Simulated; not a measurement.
C4H10N2 at 3 levels of theory: results, times and hardware

C4H10N2 (SMILES NC1(N)CCC1) has 16 atoms, and is taken here as neutral and with spin multiplicity 1. A run at the CCSD(T)/def2-SVP level (134 basis functions) took 31 s, on 2 threads of an Arm Neoverse V2.

Neighbour distances: C–N 1.44 to 1.46 Å, C–C 1.54 to 1.55 Å, N–H 1.02 Å, C–H 1.10 Å. Single points, computed with an electronic-structure code. Hardware for each run: 2 threads of an Arm Neoverse V2.

Method   Basis                       Energy (hartree)  Correlation energy (hartree)  Wall time  Notes
MP2      def2-TZVPP (326 functions)  −267.37263        −1.11363                      11 s       6 frozen orbitals
CCSD(T)  def2-SVP (134 functions)    −266.95896        −0.99863                      31 s       6 frozen orbitals

No ratio is drawn from the two times, since the runs differ in settings.

Another geometry was used too. Neighbour distances: C–N 1.44 to 1.46 Å, C–C 1.54 to 1.55 Å, N–H 1.01 to 1.02 Å, C–H 1.09 Å. Single point, run with an electronic-structure code. Settings: def2-SVP (134 functions); no search from other starts. r²SCAN-D4 took 3.3 s on 2 threads of an Arm Neoverse V2. Result: energy −267.55810 hartree, HOMO–LUMO gap 6.73 eV.

The CCSD(T)/def2-SVP run was launched with:
    dft run input.yaml --threads 2 --pin off --max-ram 5220MiB --events-out events.jsonl --progress --plain --runs-dir runs

Times are wall-clock times, each measured once on a host shared with other jobs, which makes it rough. The program was a development build of December 2026, and later builds may differ in speed. Unless noted, its times include a search for a lower state from other starts. Results belong to these settings; their convergence is not shown here.
